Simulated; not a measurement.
# What HF and r²SCAN cost for NbN2H5O2

NbN2H5O2 has 10 atoms, and is taken here as neutral and with spin multiplicity 1. A run at the r²SCAN-D4/def2-SVP level (112 basis functions) finished in 2.7 s, on 2 threads of an Arm Neoverse V1. Every run below took under ten seconds.

Neighbour distances: Nb–O 1.83 Å, Nb–N 1.79 to 1.96 Å, O–H 0.96 to 0.97 Å, N–H 1.02 to 1.03 Å. No bond of normal length joins NbN2H3O and H2O, which come within 2.96 Å. Single points, run with an electronic-structure code. Hardware for each run: 2 threads of an Arm Neoverse V1.

| Method | Basis | Energy (hartree) | HOMO–LUMO gap (eV) | Wall time | Notes |
| --- | --- | --- | --- | --- | --- |
| r²SCAN-D4 | def2-SVP (112 functions) | −319.67001 | 2.23 | 2.7 s | no search from other starts; core potential |
| HF | STO-3G (52 functions) | −3974.05948 | – | 0.76 s |  |

No ratio is drawn from the two times, since the runs differ in settings.

The r²SCAN-D4/def2-SVP run was launched with `dft run input.yaml --threads 2 --pin off --max-ram 5220MiB --events-out events.jsonl --progress --plain --runs-dir runs`.

Each time is the wall time of a single run on a host shared with other jobs, which makes it rough. The times of the program are those of a development build of December 2026. Unless noted, its times include a search for a lower state from other starts. The results hold for the settings shown, and need not be converged.
